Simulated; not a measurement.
Na2Se at 9 levels of theory: results, times and hardware

Na2Se has 3 atoms, and is taken here as neutral and with spin multiplicity 3, which need not be its ground state. A run at the CCSD(T)/def2-TZVPP level (112 basis functions) finished in 10 s, on 4 threads of an Arm Neoverse V1, building on an earlier run. Every run below took under a minute.

Neighbour distances: Na–Se 2.81 Å, Na–Na 3.31 Å. Single points, run with an electronic-structure code. Settings: unrestricted; started from an earlier run. Each one ran with 4 threads of an Arm Neoverse V1.

Method     Basis                       Energy (hartree)  Correlation energy (hartree)  Wall time  Notes
LDA        def2-TZVP (112 functions)   −2721.03923       –                             0.85 s     no search from other starts
PBE-D4     def2-TZVP (112 functions)   −2725.56839       –                             1.6 s      no search from other starts
r²SCAN-D4  def2-TZVP (112 functions)   −2726.08830       –                             4.6 s      no search from other starts
HF         def2-TZVP (112 functions)   −2723.60716       –                             1.1 s      no search from other starts
PBE0-D4    def2-TZVP (112 functions)   −2725.67569       –                             3.8 s
B2PLYP     def2-TZVP (112 functions)   −2725.64254       –                             3.4 s      11 frozen orbitals; no search from other starts
MP2        def2-TZVP (112 functions)   −2724.18438       −0.57722                      1.2 s      11 frozen orbitals; no search from other starts
RPA@PBE    def2-TZVP (112 functions)   −2724.47124       −0.89244                      2.2 s      11 frozen orbitals; no search from other starts
CCSD(T)    def2-TZVPP (112 functions)  −2724.21838       −0.61122                      10 s       11 frozen orbitals; no search from other starts

No ratio to PBE-D4/def2-TZVP is drawn for the higher levels, because of different settings or a start from an earlier run.

The CCSD(T)/def2-TZVPP run was launched with:
    dft run in.yaml --threads 4 --pin off --events-out ev --progress --plain --max-ram 3916MiB

Times are wall-clock times, each measured once on a host shared with other jobs, which makes it rough. The program was a development build of December 2026, and later builds may differ in speed. Unless noted, its times include a search for a lower state from other starts. The results hold for the settings shown, and need not be converged.
